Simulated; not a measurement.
# Ge2NH7: results and run times by method

Ge2NH7 (SMILES [NH2][GeH2][GeH3]) has 10 atoms, and is taken here as neutral and with spin multiplicity 3, which need not be its ground state. A run at the PBE0/def2-TZVPD level (208 basis functions) took 39 s, on 1 thread of an Arm Neoverse V1. Every run below took under a minute.

Neighbour distances: Ge–Ge 2.45 Å, Ge–N 1.87 Å, Ge–H 1.55 to 1.56 Å, N–H 1.02 Å. Single point, computed with an electronic-structure code. Settings: def2-TZVPD (208 functions); unrestricted. PBE0 took 39 s on 1 thread of an Arm Neoverse V1. Result: energy −4212.20862 hartree.

Another geometry was used too. Neighbour distances: Ge–Ge 2.37 Å, Ge–N 1.82 Å, Ge–H 1.50 to 1.53 Å, N–H 1.01 Å. Single point, computed with an electronic-structure code. Settings: def2-SVP (113 functions); unrestricted; no search from other starts. r²SCAN-D4 took 9.0 s on 1 thread of an Arm Neoverse V1. Result: energy −4212.15420 hartree.

The PBE0/def2-TZVPD run was launched with `dft run input.yaml --threads 1 --pin off --max-ram 2610MiB --events-out events.jsonl --progress --plain --runs-dir runs`.

Each time is the wall time of a single run on a host shared with other jobs, which makes it rough. The program was a development build of December 2026, and later builds may differ in speed. Unless noted, its times include a search for a lower state from other starts. Results belong to these settings; their convergence is not shown here.
